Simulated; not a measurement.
# What PBE and r²SCAN cost for Cu3AlN4

The system is a crystal of composition Cu3AlN4. A run at the r²SCAN level (8 atoms, 10×10×4 k mesh) finished in 79 s, on 1 thread of an AMD EPYC (Zen 3).

Cell: 8 atoms, space group P4/mmm, edges of 2.943, 2.943 and 8.245 Å, angles of 90°, 8.93 Å³ per atom. Single points with forces and stress, run with an electronic-structure code. Settings: no spin polarisation. Each one ran with 1 thread of an AMD EPYC (Zen 3).
- PBE (plane waves to 420 eV with PAW; 8×8×4 mesh): 21 s; no gap, pressure 0.1 GPa, largest force 0.010 eV/Å
- r²SCAN (plane waves to 500 eV with PAW; 10×10×4 mesh): 79 s; no gap, pressure −6.8 GPa, largest force 0.041 eV/Å

No cost ratio is given, since the runs differ in settings.

The r²SCAN run was launched with `dft run input.yaml --threads 1 --pin off --max-ram 2560MiB --backend cpu --events-out ev --progress --plain --runs-dir out`.

Times are wall-clock times, each measured once on a shared host, where other jobs can slow it. The times of the program are those of a development build of December 2026. Results belong to these settings; their convergence is not shown here.
